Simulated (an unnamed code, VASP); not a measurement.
# Timings for In6Sb6: r²SCAN

The system is a slab of composition In6Sb6. A relaxation of the atoms at the r²SCAN level (12 atoms, 8×6×1 k mesh) needed 23 min in the unnamed code, on 2 threads of an Intel Xeon at 2.7 GHz.

Starting cell: 12 atoms, edges of 4.635, 6.555 and 26.588 Å, angles of 90°. Relaxation of the atoms, run with the unnamed code. Settings: plane waves to 500 eV with PAW; an 8×6×1 k mesh; no spin polarisation. r²SCAN took 23 min on 2 threads of an Intel Xeon at 2.7 GHz. Result: gap 0.80 eV.

Another structure of this composition, at the start: 12 atoms, edges of 4.611, 6.521 and 26.527 Å, angles of 90°. Relaxation of the atoms, run with VASP 6.6.1. Settings: plane waves to 520 eV with PAW (In_d, Sb); a 6×4×1 k mesh; no spin polarisation; PBEsol. Result: gap 0.50 eV.

The r²SCAN run was launched with `dft run input.yaml --threads 2 --pin off --max-ram 5120MiB --backend cpu --events-out ev --progress --plain --runs-dir out`.

Times are wall-clock times, each measured once on a host shared with other jobs, which makes it rough. The unnamed code was a development build of December 2026, and later builds may differ in speed. Gaps lie between the cell's highest filled and lowest empty level on the k mesh. Results belong to these settings; their convergence is not shown here.
